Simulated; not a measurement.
# How long does PBE0 take for CH3NOSn?

CH3NOSn has 7 atoms, and is taken here as neutral and with spin multiplicity 3, which need not be its ground state. A run at the PBE0-D4/def2-TZVP level (161 basis functions) took 12 s, on 2 threads of an AMD EPYC 7R13 (Zen 3). Every run below took under a minute.

Neighbour distances: Sn–N 2.03 Å, C–O 1.18 Å, C–N 1.20 Å, Sn–H 1.70 to 1.71 Å. Single points, run with an electronic-structure code. Settings: def2-TZVP (161 functions); unrestricted; no search from other starts; core potential. Hardware for each run: 2 threads of an AMD EPYC 7R13 (Zen 3).

| Method | Energy (hartree) | Wall time | Notes |
| --- | --- | --- | --- |
| PBE-D4 | −383.86499 | 7.0 s | started from an earlier run |
| r²SCAN-D4 | −384.03935 | 15 s | started from an earlier run |
| PBE0-D4 | −383.85501 | 12 s |  |

No ratio to PBE-D4 is drawn for r²SCAN-D4 or PBE0-D4, because of different settings or a start from an earlier run.

The PBE0-D4 run was launched with `dft run in.yaml --threads 2 --pin off --events-out ev --progress --plain --max-ram 32768MiB --backend cpu`.

Times are wall-clock times, each measured once on a host shared with other jobs, which makes it rough. The program was a development build of December 2026, and later builds may differ in speed. Results belong to these settings; their convergence is not shown here.
